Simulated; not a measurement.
# C4H6Cl2Si: results and run times by method

C4H6Cl2Si (SMILES ClC=C1CC[SiH]1Cl) has 13 atoms, and is taken here as neutral and with spin multiplicity 1. A run at the CCSD(T)/def2-SVP level (140 basis functions) took 24 s, on 4 threads of an Arm Neoverse V1. Every run below took under a minute.

Neighbour distances include: Si–Cl 2.07 Å, C–Cl 1.73 Å, Si–C 1.87 to 1.89 Å, C–C 1.33 to 1.56 Å. Single points, run with an electronic-structure code. Each run used 4 threads of an Arm Neoverse V1.

| Method | Basis | Energy (hartree) | Correlation energy (hartree) | Wall time | Notes |
| --- | --- | --- | --- | --- | --- |
| MP2 | def2-TZVPP (334 functions) | −1364.14985 | −1.14667 | 15 s | 19 frozen orbitals |
| CCSD(T) | def2-SVP (140 functions) | −1363.40852 | −0.99694 | 24 s | 19 frozen orbitals |

No ratio is drawn from the two times, since the runs differ in settings.

Another geometry was used too. Neighbour distances include: Si–Cl 2.01 Å, C–Cl 1.72 Å, Si–C 1.89 to 1.92 Å, C–C 1.32 to 1.54 Å. Single point, computed with an electronic-structure code. Settings: def2-SVP (140 functions); no search from other starts. r²SCAN-D4 took 2.5 s on 4 threads of an Arm Neoverse V1. Result: energy −1365.27002 hartree.

The CCSD(T)/def2-SVP run was launched with `dft run input.yaml --threads 4 --pin off --max-ram 7830MiB --events-out events.jsonl --progress --plain --runs-dir runs`.

Each time is the wall time of a single run on a host shared with other jobs, which makes it rough. The program was a development build of December 2026, and later builds may differ in speed. Unless noted, its times include a search for a lower state from other starts. The results hold for the settings shown, and need not be converged.
